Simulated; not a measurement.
# C5H7ClSi at 2 levels of theory: results, times and hardware

C5H7ClSi (SMILES [SiH3]C1=CC(Cl)=CC1) has 14 atoms, and is taken here as neutral and with spin multiplicity 1. A run at the r²SCAN-D4/def2-SVP level (141 basis functions) finished in 11 s, on 2 threads of an AMD EPYC (Zen 3).

Neighbour distances include: C–Cl 1.72 Å, Si–C 1.87 Å, C–C 1.34 to 1.50 Å, Si–H 1.46 to 1.47 Å. Single points, computed with an electronic-structure code. Each one ran with 2 threads of an AMD EPYC (Zen 3).

| Method | Basis | Energy (hartree) | HOMO–LUMO gap (eV) | Wall time | Notes |
| --- | --- | --- | --- | --- | --- |
| r²SCAN-D4 | def2-SVP (141 functions) | −943.84865 | 3.88 | 11 s | no search from other starts |
| HF | STO-3G (50 functions) | −931.24448 | – | 2.0 s |  |

No ratio is drawn from the two times, since the runs differ in settings.

The r²SCAN-D4/def2-SVP run was launched with `dft run input.yaml --threads 2 --pin off --max-ram 5220MiB --events-out events.jsonl --progress --plain --runs-dir runs`.

Each time is the wall time of a single run on a host shared with other jobs, which makes it rough. The times of the program are those of a development build of December 2026. Unless noted, its times include a search for a lower state from other starts. Results belong to these settings; their convergence is not shown here.
